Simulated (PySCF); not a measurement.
# C4ClF3O2: results and run times by method

C4ClF3O2 (SMILES O=c1c(Cl)c1OC(F)(F)F) has 10 atoms, and is taken here as neutral and with spin multiplicity 1. A TDDFT calculation at the PBE0/def2-SVPD level (222 basis functions) needed 46 s in PySCF, on 1 thread of an Intel Xeon Platinum 8488C (Sapphire Rapids). Every run below took under a minute.

Neighbour distances: C–Cl 1.67 Å, C–F 1.32 to 1.33 Å, C–O 1.18 to 1.35 Å, C–C 1.35 to 1.45 Å. TDDFT calculations with polarisability, run with PySCF 2.14.0 (with in-house routines). Settings: density fitting. Each one ran with 1 thread of an Intel Xeon Platinum 8488C (Sapphire Rapids).

| Method | Basis | Lowest singlet excitation (eV) | HOMO–LUMO gap (eV) | Wall time | Notes |
| --- | --- | --- | --- | --- | --- |
| KT3 | def2-SVP (144 functions) | 4.80 | 4.58 | 23 s | 6 singlets; Tamm–Dancoff |
| PBE0 | def2-SVPD (222 functions) | 5.22 | 6.75 | 46 s | 6 singlets and 2 triplets; also fields on a grid |

No ratio is drawn from the two times, since the runs differ in settings.

Times are wall-clock times, each measured once on a host shared with other jobs, which makes it rough. The results hold for the settings shown, and need not be converged.
